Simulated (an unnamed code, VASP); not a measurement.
# The cost of calculations on Zr3Co2Si4O6

The system is an interface cell of composition Zr3Co2Si4O6. A relaxation of the atoms at the r²SCAN+rVV10 level (15 atoms, 12×12×1 k mesh) needed 1.9 min in the unnamed code, on 4 threads of an Intel Xeon Platinum 8488C (Sapphire Rapids).

Starting cell: 15 atoms, edges of 3.591, 3.591 and 26.250 Å, angles of 90°, 90° and 120°. Relaxation of the atoms, run with the unnamed code. Further output: fields on a grid. Settings: plane waves to 500 eV with PAW (an earlier set); a 12×12×1 k mesh; no spin polarisation. r²SCAN+rVV10 took 1.9 min on 4 threads of an Intel Xeon Platinum 8488C (Sapphire Rapids). Result: no gap.

Another structure of this composition, at the start: 15 atoms, edges of 3.617, 3.617 and 25.752 Å, angles of 90°, 90° and 120°. Relaxation of the atoms, run with VASP 6.6.1. Settings: plane waves to 520 eV with PAW (Co, O, Si, Zr_sv); a 12×12×1 k mesh; no spin polarisation; PBE. Result: no gap.

The r²SCAN+rVV10 run was launched with `dft run input.yaml --threads 4 --pin off --max-ram 11264MiB --backend cpu --events-out ev --progress --plain --runs-dir out`.

Times are wall-clock times, each measured once on a host shared with other jobs, which makes it rough. The unnamed code was a development build of December 2026, and later builds may differ in speed. Results belong to these settings; their convergence is not shown here.
